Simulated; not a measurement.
# Timings for RbMg: PBE and r²SCAN

The system is a crystal of composition RbMg. A relaxation of cell and atoms at the r²SCAN level (6 atoms, 8×10×10 k mesh) finished in 33 min, on 1 thread of an Intel Xeon Platinum 8259CL (Cascade Lake).

Starting cell: 6 atoms, space group Amm2, edges of 4.926, 15.685 and 15.685 Å, angles of 15.4°, 90° and 90°, 53.62 Å³ per atom. Relaxations of cell and atoms, run with an electronic-structure code. Settings: an 8×10×10 k mesh; no spin polarisation.

| Method | Basis | Relaxed volume (Å³/atom) | Gap (eV) | Wall time | Hardware | Notes |
| --- | --- | --- | --- | --- | --- | --- |
| PBE | PAW, 420 eV | 54.00 | none | 4.7 min | 4 threads, Intel Xeon Platinum 8259CL (Cascade Lake) |  |
| r²SCAN | PAW, 500 eV | 54.06 | none | 33 min | 1 thread, Intel Xeon Platinum 8259CL (Cascade Lake) | also fields on a grid |

No cost ratio is given, since the runs differ in hardware and settings.

The r²SCAN run was launched with `dft run input.yaml --threads 1 --pin off --max-ram 3072MiB --backend cpu --events-out ev --progress --plain --runs-dir out`.

Each time is the wall time of a single run on a shared host, where other jobs can slow it. The program was a development build of December 2026, and later builds may differ in speed. Results belong to these settings; their convergence is not shown here.
